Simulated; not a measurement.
# How long does r²SCAN take for LuTiO3?

The system is a crystal of composition LuTiO3. A run at the r²SCAN level (10 atoms, 6×6×6 k mesh) needed 2.1 min, on 1 thread of an Intel Xeon 6975P-C (Granite Rapids). Every run below took under five minutes.

Starting cell: 10 atoms, space group R3c, edges of 5.672 Å, angles of 57.1°, 12.03 Å³ per atom. Relaxation of cell and atoms, computed with an electronic-structure code. Further output: populations. Settings: plane waves to 420 eV with PAW; a 6×6×6 k mesh; spin-polarised. PBE took 2.8 min on 1 thread of an Intel Xeon 6975P-C (Granite Rapids). Result: relaxed volume 12.02 Å³/atom, no gap, net moment 2.00 μB.

Another cell: 10 atoms, space group R3c, edges of 5.668 Å, angles of 57.1°, 12.02 Å³ per atom. Single point with forces, stress and populations, run with an electronic-structure code. Settings: plane waves to 500 eV with PAW; a 6×6×6 k mesh; spin-polarised. r²SCAN took 2.1 min on 1 thread of an Intel Xeon 6975P-C (Granite Rapids). Result: no gap, pressure −3.9 GPa, largest force 0.116 eV/Å, net moment 2.00 μB.

The r²SCAN run was launched with `dft run input.yaml --threads 1 --pin off --max-ram 2560MiB --backend cpu --events-out ev --progress --plain --runs-dir out`.

Times are wall-clock times, each measured once on a shared host, where other jobs can slow it. The program was a development build of December 2026, and later builds may differ in speed. With spin, its times can include a search for a lower state. Some runs may not have reached the lowest state. The results hold for the settings shown, and need not be converged.
